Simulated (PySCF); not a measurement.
# How long does PBE0 take for C7H9O?

C7H9O (SMILES COC1=C[CH+]CC=C1) has 17 atoms, and is taken here with a charge of +1 and with spin multiplicity 1. An NMR calculation at the PBE0/pcSseg-1 level (181 basis functions) needed 23 s in PySCF, on 1 thread of an Arm Neoverse V1.

Neighbour distances: C–O 1.29 to 1.42 Å, C–C 1.35 to 1.47 Å, C–H 1.08 to 1.10 Å. NMR calculations, computed with PySCF 2.14.0 (with in-house routines). Settings: pcSseg-1 (181 functions); density fitting. Hardware for each run: 1 thread of an Arm Neoverse V1.

| Method | Mean C shielding (ppm) | Mean H shielding (ppm) | HOMO–LUMO gap (eV) | Wall time | Notes |
| --- | --- | --- | --- | --- | --- |
| CAM-B3LYP | 49.6 | 25.47 | 7.73 | 28 s |  |
| PBE0 | 54.7 | 25.37 | 5.41 | 23 s | also field gradients |

No ratio is drawn from the two times, since the runs differ in settings.

Times are wall-clock times, each measured once on a host shared with other jobs, which makes it rough. Results belong to these settings; their convergence is not shown here.
